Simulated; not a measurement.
# What LDA and CCSD(T) cost for GeH2O2Cl2

GeH2O2Cl2 (SMILES [OH][Ge]([OH])([Cl])[Cl]) has 7 atoms, and is taken here as neutral and with spin multiplicity 1. A run at the CCSD(T)/def2-TZVPP level (222 basis functions) needed 3.0 min, on 4 threads of an Arm Neoverse V1.

Neighbour distances: Ge–Cl 2.12 to 2.13 Å, Ge–O 1.74 to 1.75 Å, O–H 0.96 Å. Single points, run with an electronic-structure code. Each one ran with 4 threads of an Arm Neoverse V1.

| Method | Basis | Energy (hartree) | Correlation energy (hartree) | HOMO–LUMO gap (eV) | Dipole (D) | Wall time | Notes |
| --- | --- | --- | --- | --- | --- | --- | --- |
| LDA | def2-TZVPP (222 functions) | −3142.10495 | – | 5.52 | – | 1.4 s |  |
| revPBE-D4 | def2-TZVPP (222 functions) | −3148.93895 | – | 5.73 | – | 2.3 s |  |
| B97M-V | def2-TZVPP (222 functions) | −3148.63297 | – | 6.53 | – | 9.0 s |  |
| r²SCAN-D4 | def2-TZVPP (222 functions) | −3149.16900 | – | 6.39 | 1.97 | 5.5 s | also forces |
| HSE06-D4 | def2-TZVPP (222 functions) | −3148.56762 | – | 7.46 | – | 4.2 s |  |
| PBE0-D4 | def2-TZVPP (222 functions) | −3148.58883 | – | 8.23 | – | 4.0 s |  |
| ωB97X-V | def2-TZVPP (222 functions) | −3148.92757 | – | 12.91 | – | 9.0 s |  |
| B2PLYP | def2-TZVPP (222 functions) | −3148.58663 | – | – | – | 6.0 s | 21 frozen orbitals |
| MP2 | def2-QZVPP (403 functions) | −3147.03103 | −1.44392 | – | – | 20 s | 21 frozen orbitals |
| RPA@PBE | def2-TZVPP (222 functions) | −3147.13074 | −1.69748 | – | – | 4.9 s | 21 frozen orbitals |
| CCSD(T) | def2-TZVPP (222 functions) | −3146.68586 | −1.17349 | – | – | 3.0 min | 21 frozen orbitals |

At the same numerical settings on the same kind of machine, B2PLYP/def2-TZVPP took about 4.3 times as long as LDA/def2-TZVPP, RPA@PBE/def2-TZVPP about 3.5 times and CCSD(T)/def2-TZVPP about 130 times. No ratio to LDA/def2-TZVPP is drawn for r²SCAN-D4/def2-TZVPP or MP2/def2-QZVPP, since the runs differ in settings.

The CCSD(T)/def2-TZVPP run was launched with `dft run in.yaml --threads 4 --pin off --events-out ev --progress --plain --max-ram 10444MiB`.

Each time is the wall time of a single run on a host shared with other jobs, which makes it rough. The program was a development build of December 2026, and later builds may differ in speed. Unless noted, its times include a search for a lower state from other starts. The results hold for the settings shown, and need not be converged.
